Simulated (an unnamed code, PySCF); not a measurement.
# Timings for C5H6BF2N: r²SCAN, CCSD(T) and more

C5H6BF2N (SMILES CC(C)=C(C#N)B(F)F) has 15 atoms, and is taken here as neutral and with spin multiplicity 1. A run at the CCSD(T)/def2-SVP level (156 basis functions) finished in 54 s in the unnamed code, on 4 threads of an Arm Neoverse V2.

Neighbour distances include: B–F 1.32 to 1.33 Å, C–N 1.16 Å, C–C 1.37 to 1.50 Å, B–C 1.56 Å. Single points, computed with the unnamed code. Each run used 4 threads of an Arm Neoverse V2.

| Method | Basis | Energy (hartree) | Correlation energy (hartree) | Wall time | Notes |
| --- | --- | --- | --- | --- | --- |
| MP2 | def2-TZVPP (363 functions) | −472.73988 | −1.58012 | 13 s | 9 frozen orbitals |
| CCSD(T) | def2-SVP (156 functions) | −471.96446 | −1.35831 | 54 s | 9 frozen orbitals |

No cost ratio is given, since the runs differ in settings.

Another geometry was used too. Neighbour distances include: B–F 1.32 Å, C–N 1.15 Å, C–C 1.36 to 1.49 Å, B–C 1.55 Å. NMR calculation, run with PySCF 2.14.0 (with in-house routines). Settings: pcSseg-1 (183 functions); density fitting; PBE0. Result: mean C shielding 90.6 ppm, mean H shielding 29.25 ppm, HOMO–LUMO gap 5.93 eV.

Neighbour distances include: B–F 1.32 Å, C–N 1.15 Å, C–C 1.36 to 1.49 Å, B–C 1.55 Å. Single point, run with the unnamed code. Settings: def2-SVP (156 functions); no search from other starts. r²SCAN-D4 took 1.9 s on 4 threads of an Arm Neoverse V2. Result: energy −472.93426 hartree.

The CCSD(T)/def2-SVP run was launched with `dft run input.yaml --threads 4 --pin off --max-ram 7830MiB --events-out events.jsonl --progress --plain --runs-dir runs`.

Each time is the wall time of a single run on a shared host, where other jobs can slow it. The times of the unnamed code are those of a development build of December 2026. Unless noted, its times include a search for a lower state from other starts. Results belong to these settings; their convergence is not shown here.
